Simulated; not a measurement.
# C2FIn at 4 levels of theory: results, times and hardware

C2FIn (SMILES [C]#[C][In+][F]) has 4 atoms, and is taken here with a charge of +1 and with spin multiplicity 2. A run at the CCSD(T)/def2-SVP level (68 basis functions) needed 25 s, on 1 thread of an Intel Xeon at 2.5 GHz (Skylake/Cascade Lake). Every run below took under a minute.

Neighbour distances: In–F 1.89 Å, In–C 1.99 Å, C–C 1.22 Å. Single points, run with an electronic-structure code. Settings: unrestricted; core potential. Each run used 1 thread of an Intel Xeon at 2.5 GHz (Skylake/Cascade Lake).

| Method | Basis | Energy (hartree) | Correlation energy (hartree) | Wall time | Notes |
| --- | --- | --- | --- | --- | --- |
| PBE0 | def2-TZVPD (170 functions) | −365.59695 | – | 24 s | also forces |
| MP2 | def2-TZVPP (143 functions) | −364.77203 | −0.72304 | 31 s | 7 frozen orbitals |
| CCSD(T) | def2-SVP (68 functions) | −364.30992 | −0.48843 | 25 s | 7 frozen orbitals |

No ratio to PBE0/def2-TZVPD is drawn for MP2/def2-TZVPP or CCSD(T)/def2-SVP, since the runs differ in settings. ⟨S²⟩ of the unrestricted determinant reaches 1.24, against 0.75 for a pure spin state.

Another geometry was used too. Neighbour distances: In–F 2.12 Å, In–C 2.46 Å, C–C 1.17 Å. Single point, run with an electronic-structure code. Settings: def2-SVP (68 functions); unrestricted; no search from other starts; core potential. r²SCAN-D4 took 9.1 s on 1 thread of an Intel Xeon at 2.5 GHz (Skylake/Cascade Lake). Result: energy −365.47743 hartree.

A busy host probably lengthened the run of r²SCAN-D4.

The CCSD(T)/def2-SVP run was launched with `dft run input.yaml --threads 1 --pin off --max-ram 2610MiB --events-out events.jsonl --progress --plain --runs-dir runs`.

Times are wall-clock times, each measured once on a host shared with other jobs, which makes it rough. The program was a development build of December 2026, and later builds may differ in speed. Unless noted, its times include a search for a lower state from other starts. Results belong to these settings; their convergence is not shown here.
